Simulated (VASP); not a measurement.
# The cost of calculations on KCl

The system is a periodic cell of composition KCl. A run at the r²SCAN level (2 atoms, 3×3×3 k mesh) needed 29 s in VASP, with 1 MPI rank on an Intel Xeon Platinum 8559C (Emerald Rapids). Every run below took under a minute.

Cell: 2 atoms, edges of 4.448 Å, angles of 60°, 31.11 Å³ per atom. Single points with forces and stress, run with VASP 6.6.1. Settings: a 3×3×3 k mesh; no spin polarisation.

| Method | Basis | Gap (eV) | Pressure (GPa) | Largest force (eV/Å) | Wall time | Hardware | Notes |
| --- | --- | --- | --- | --- | --- | --- | --- |
| PBE | PAW (Cl, K_sv), 500 eV | 5.19 | 0.8 | 0.027 | 14 s | 1 MPI rank, AMD EPYC 7R43 (Zen 3) | also fields on a grid |
| r²SCAN | PAW (Cl, K_sv), 550 eV | 5.83 | 0.0 | 0.030 | 29 s | 1 MPI rank, Intel Xeon Platinum 8559C (Emerald Rapids) |  |

No cost ratio is given, since the runs differ in hardware and settings. The time of r²SCAN includes a first step with PBE, which took 7.8 s.

Each step of the r²SCAN run was launched with `mpirun -np 1 vasp_std > vasp.out`.

Times are wall-clock times, each measured once on a shared host, where other jobs can slow it. Gaps are read on the k mesh, which can miss the band edges. The results hold for the settings shown, and need not be converged.
